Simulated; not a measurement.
BSiH2: results and run times by method

BSiH2 has 4 atoms, and is taken here with a charge of +1 and with spin multiplicity 5, which need not be its ground state. A run at the CCSD(T)/def2-QZVPP level (187 basis functions) took 69 s, on 4 threads of an Arm Neoverse V2. Every run below took under five minutes.

Neighbour distances: B–Si 1.87 Å, Si–H 1.49 Å. Single points, run with an electronic-structure code. Settings: unrestricted.

Method    Basis                       Energy (hartree)  Correlation energy (hartree)  Wall time  Hardware                                               Notes
PBE       cc-pVDZ (42 functions)      −314.68054        –                             2.4 s      1 thread, AMD EPYC 7R13 (Zen 3)
revPBE    cc-pVDZ (42 functions)      −314.81641        –                             2.6 s      1 thread, AMD EPYC 7R13 (Zen 3)
r²SCAN    cc-pVDZ (42 functions)      −314.83600        –                             2.6 s      1 thread, AMD EPYC 7R13 (Zen 3)
HF        cc-pVDZ (42 functions)      −314.18300        –                             0.64 s     1 thread, AMD EPYC 7R13 (Zen 3)
B3LYP     cc-pVDZ (42 functions)      −314.88892        –                             0.88 s     1 thread, AMD EPYC 7R13 (Zen 3)
PBE0      cc-pVDZ (42 functions)      −314.71292        –                             1.0 s      1 thread, AMD EPYC 7R13 (Zen 3)
ωB97M-V   cc-pVDZ (42 functions)      −314.81825        –                             3.1 s      1 thread, AMD EPYC 7R13 (Zen 3)
B2PLYP    cc-pVDZ (42 functions)      −314.70559        –                             1.2 s      1 thread, AMD EPYC 7R13 (Zen 3)                        6 frozen orbitals
MP2       6-31G (26 functions)        −314.16679        −0.05351                      0.18 s     1 thread, Intel Xeon Platinum 8488C (Sapphire Rapids)  6 frozen orbitals; no search from other starts
RPA@PBE   cc-pVDZ (42 functions)      −314.42003        −0.26126                      2.8 s      1 thread, AMD EPYC 7R13 (Zen 3)                        6 frozen orbitals
CCSD(T)   cc-pVDZ (42 functions)      −314.31754        −0.13946                      2.4 s      1 thread, AMD EPYC 7R13 (Zen 3)                        6 frozen orbitals
CCSD(T)   def2-QZVPP (187 functions)  −314.37686        −0.17395                      69 s       4 threads, Arm Neoverse V2                             6 frozen orbitals
CCSDT(Q)  cc-pVDZ (42 functions)      −314.31930        −0.14121                      10 s       1 thread, AMD EPYC 7R13 (Zen 3)                        6 frozen orbitals
CCSDTQ    cc-pVDZ (42 functions)      −314.31935        −0.14127                      23 s       1 × NVIDIA H100 + 2 threads, AMD EPYC 7R13 (Zen 3)     6 frozen orbitals

No ratio to PBE/cc-pVDZ is drawn for the higher levels, because of different hardware or settings or searches for a lower state. Some correlated runs don't start from the lowest Hartree–Fock determinant. CCSDTQ/cc-pVDZ lies 1.81 millihartree below CCSD(T)/cc-pVDZ.

The CCSD(T)/def2-QZVPP run was launched with:
    dft run in.yaml --threads 4 --pin off --events-out ev --progress --plain --max-ram 9574MiB

Times are wall-clock times, each measured once on a host shared with other jobs, which makes it rough. Other jobs may have used the GPU too. The times of the program are those of a development build of December 2026. Unless noted, its times include a search for a lower state from other starts. Results belong to these settings; their convergence is not shown here.
